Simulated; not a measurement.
# The cost of calculations on C6H4OS2

C6H4OS2 (SMILES Oc1csc2ccsc12) has 13 atoms, and is taken here as neutral and with spin multiplicity 1. A run at the CCSD(T)/def2-SVP level (154 basis functions) finished in 50 s, on 4 threads of an Arm Neoverse V1. Every run below took under a minute.

Neighbour distances include: C–S 1.73 to 1.75 Å, C–O 1.35 Å, C–C 1.38 to 1.43 Å, O–H 0.97 Å. Single points, computed with an electronic-structure code. Each run used 4 threads of an Arm Neoverse V1.

| Method | Basis | Energy (hartree) | Correlation energy (hartree) | HOMO–LUMO gap (eV) | Dipole (D) | Wall time | Notes |
| --- | --- | --- | --- | --- | --- | --- | --- |
| PBE0 | def2-SVPD (229 functions) | −1101.56673 | – | 5.14 | 1.00 | 9.6 s | also forces |
| MP2 | def2-TZVPP (357 functions) | −1101.08913 | −1.52485 | – | – | 15 s | 17 frozen orbitals |
| CCSD(T) | def2-SVP (154 functions) | −1100.25569 | −1.31982 | – | – | 50 s | 17 frozen orbitals |

No ratio to PBE0/def2-SVPD is drawn for MP2/def2-TZVPP or CCSD(T)/def2-SVP, since the runs differ in settings.

Another geometry was used too. Neighbour distances include: C–S 1.73 to 1.74 Å, C–O 1.36 Å, C–C 1.36 to 1.42 Å, O–H 0.96 Å. Single point, computed with an electronic-structure code. Settings: def2-SVP (154 functions); no search from other starts. r²SCAN-D4 took 2.8 s on 4 threads of an Arm Neoverse V1. Result: energy −1101.94514 hartree.

The CCSD(T)/def2-SVP run was launched with `dft run input.yaml --threads 4 --pin off --max-ram 7830MiB --events-out events.jsonl --progress --plain --runs-dir runs`.

Times are wall-clock times, each measured once on a host shared with other jobs, which makes it rough. The times of the program are those of a development build of December 2026. Unless noted, its times include a search for a lower state from other starts. The results hold for the settings shown, and need not be converged.
